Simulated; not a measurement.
# Timings for Cs2PdAs2: PBEsol and r²SCAN

The system is a crystal of composition Cs2PdAs2. A relaxation of cell and atoms at the r²SCAN+rVV10 level (10 atoms, 6×6×2 k mesh) finished in 88 s, on 4 threads of an Intel Xeon Platinum 8488C (Sapphire Rapids). Every run below took under five minutes.

Starting cell: 10 atoms, space group P6_3/mmc, edges of 4.425, 4.425 and 20.051 Å, angles of 90°, 90° and 120°, 34.00 Å³ per atom. Relaxation of cell and atoms, computed with an electronic-structure code. Settings: plane waves to 500 eV with PAW; a 6×6×2 k mesh; no spin polarisation. r²SCAN+rVV10 took 88 s on 4 threads of an Intel Xeon Platinum 8488C (Sapphire Rapids). Result: relaxed volume 34.80 Å³/atom, no gap.

Starting cell: 10 atoms, space group P6_3/mmc, edges of 4.536, 4.536 and 19.352 Å, angles of 90°, 90° and 120°, 34.48 Å³ per atom. Relaxation of cell and atoms, run with an electronic-structure code. Settings: plane waves to 420 eV with PAW; a 6×6×2 k mesh; no spin polarisation. PBEsol took 34 s on 4 threads of an Intel Xeon Platinum 8488C (Sapphire Rapids). Result: relaxed volume 34.00 Å³/atom, no gap.

The r²SCAN+rVV10 run was launched with `dft run input.yaml --threads 4 --pin off --max-ram 4608MiB --backend cpu --events-out ev --progress --plain --runs-dir out`.

Each time is the wall time of a single run on a host shared with other jobs, which makes it rough. The program was a development build of December 2026, and later builds may differ in speed. The results hold for the settings shown, and need not be converged.
